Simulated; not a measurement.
# Timings for C3H5FGe: LDA, CCSD(T) and more

C3H5FGe (SMILES [CH3][GeH2][C]#CF) has 10 atoms, and is taken here as neutral and with spin multiplicity 1. A run at the CCSD(T)/def2-TZVPP level (242 basis functions) took 46 s, on 4 threads of an Intel Xeon 6975P-C (Granite Rapids). Every run below took under a minute.

Neighbour distances include: Ge–C 1.90 to 1.95 Å, C–F 1.27 Å, C–C 1.20 Å, Ge–H 1.54 Å. Single points, run with an electronic-structure code. Each run used 4 threads of an Intel Xeon 6975P-C (Granite Rapids).

| Method | Basis | Energy (hartree) | Correlation energy (hartree) | HOMO–LUMO gap (eV) | Dipole (D) | Wall time | Notes |
| --- | --- | --- | --- | --- | --- | --- | --- |
| LDA | def2-TZVPP (242 functions) | −2289.27674 | – | 6.19 | – | 0.70 s |  |
| revPBE-D4 | def2-TZVPP (242 functions) | −2293.96458 | – | 6.26 | – | 1.1 s |  |
| B97M-V | def2-TZVPP (242 functions) | −2293.75239 | – | 6.75 | – | 3.4 s |  |
| r²SCAN-D4 | def2-TZVPP (242 functions) | −2294.04970 | – | 6.84 | 1.01 | 2.0 s | also forces |
| BHLYP-D4 | def2-TZVPP (242 functions) | −2294.04775 | – | 10.30 | – | 1.6 s |  |
| HSE06-D4 | def2-TZVPP (242 functions) | −2293.66249 | – | 7.60 | – | 1.8 s |  |
| PBE0-D4 | def2-TZVPP (242 functions) | −2293.67328 | – | 8.37 | – | 1.6 s |  |
| B2PLYP | def2-TZVPP (242 functions) | −2293.64588 | – | – | – | 2.9 s | 13 frozen orbitals |
| MP2 | def2-QZVPP (467 functions) | −2292.67175 | −1.29705 | – | – | 13 s | 13 frozen orbitals |
| RPA@PBE | def2-TZVPP (242 functions) | −2292.80144 | −1.54750 | – | – | 2.8 s | 13 frozen orbitals |
| CCSD(T) | def2-TZVPP (242 functions) | −2292.36937 | −1.04564 | – | – | 46 s | 13 frozen orbitals |

With matching settings and hardware, B2PLYP/def2-TZVPP took about 2.7 times as long as revPBE-D4/def2-TZVPP, RPA@PBE/def2-TZVPP about 2.6 times and CCSD(T)/def2-TZVPP about 44 times. No ratio to revPBE-D4/def2-TZVPP is drawn for r²SCAN-D4/def2-TZVPP or MP2/def2-QZVPP, since the runs differ in settings.

The CCSD(T)/def2-TZVPP run was launched with `dft run in.yaml --threads 4 --pin off --events-out ev --progress --plain --max-ram 10444MiB`.

Each time is the wall time of a single run on a shared host, where other jobs can slow it. The times of the program are those of a development build of December 2026. Unless noted, its times include a search for a lower state from other starts. The results hold for the settings shown, and need not be converged.
